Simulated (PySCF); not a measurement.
# What OPBE and PBE0 cost for C2H4O4S

C2H4O4S (SMILES O=S1(=O)OCCO1) has 11 atoms, and is taken here as neutral and with spin multiplicity 1. A TDDFT calculation at the PBE0/def2-SVPD level (191 basis functions) took 30 s in PySCF, on 1 thread of an Arm Neoverse V2. Every run below took under a minute.

Neighbour distances: S–O 1.41 to 1.61 Å, C–O 1.41 Å, C–C 1.55 Å, C–H 1.09 Å. TDDFT calculations with polarisability, computed with PySCF 2.14.0 (with in-house routines). Settings: density fitting. Hardware for each run: 1 thread of an Arm Neoverse V2.
- OPBE (cc-pVDZ, 122 functions; 6 singlets and 5 triplets; Tamm–Dancoff): 12 s; lowest singlet excitation 7.32 eV, HOMO–LUMO gap 7.16 eV
- PBE0 (def2-SVPD, 191 functions; 6 singlets and 2 triplets; also fields on a grid): 30 s; lowest singlet excitation 7.71 eV, HOMO–LUMO gap 9.13 eV

No ratio is drawn from the two times, since the runs differ in settings.

Each time is the wall time of a single run on a shared host, where other jobs can slow it. Results belong to these settings; their convergence is not shown here.
